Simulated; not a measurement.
The cost of calculations on CH5B2ClOSi

CH5B2ClOSi has 11 atoms, and is taken here as neutral and with spin multiplicity 1. A run at the CCSD(T)/def2-TZVPP level (278 basis functions) needed 3.7 min, on 4 threads of an Arm Neoverse V1. Every run below took under five minutes.

Neighbour distances include: Si–Cl 2.04 Å, B–Si 1.96 to 2.19 Å, C–O 1.38 Å, B–O 1.42 Å. Single points, computed with an electronic-structure code. Each run used 4 threads of an Arm Neoverse V1.

Method        Basis                       Energy (hartree)  Correlation energy (hartree)  HOMO–LUMO gap (eV)  Dipole (D)  Wall time  Notes
BLYP-D4       def2-TZVPP (278 functions)  −915.77846        –                             3.61                –           2.7 s
revPBE-D4     def2-TZVPP (278 functions)  −915.66738        –                             3.63                –           2.6 s
B97M-V        def2-TZVPP (278 functions)  −915.64193        –                             4.01                –           12 s
r²SCAN-D4     def2-TZVPP (278 functions)  −915.68262        –                             3.96                1.24        6.5 s      also forces
CAM-B3LYP-D4  def2-TZVPP (278 functions)  −915.76323        –                             7.89                –           4.7 s
HSE06-D4      def2-TZVPP (278 functions)  −915.34156        –                             4.78                –           4.5 s
PBE0-D4       def2-TZVPP (278 functions)  −915.36568        –                             5.56                –           4.0 s
PBE-QIDH      def2-TZVPP (278 functions)  −915.15848        –                             –                   –           8.0 s      14 frozen orbitals
MP2           def2-QZVPP (518 functions)  −914.53930        −1.00077                      –                   –           31 s       14 frozen orbitals
RPA@PBE       def2-TZVPP (278 functions)  −914.97648        −1.53897                      –                   –           7.0 s      14 frozen orbitals
CCSD(T)       def2-TZVPP (278 functions)  −914.53217        −1.02276                      –                   –           3.7 min    14 frozen orbitals

On like hardware and at like settings, PBE-QIDH/def2-TZVPP took about 3.0 times as long as BLYP-D4/def2-TZVPP, RPA@PBE/def2-TZVPP about 2.6 times and CCSD(T)/def2-TZVPP about 83 times. No ratio to BLYP-D4/def2-TZVPP is drawn for r²SCAN-D4/def2-TZVPP or MP2/def2-QZVPP, since the runs differ in settings.

The CCSD(T)/def2-TZVPP run was launched with:
    dft run in.yaml --threads 4 --pin off --events-out ev --progress --plain --max-ram 10444MiB

Times are wall-clock times, each measured once on a host shared with other jobs, which makes it rough. The times of the program are those of a development build of December 2026. Unless noted, its times include a search for a lower state from other starts. Results belong to these settings; their convergence is not shown here.
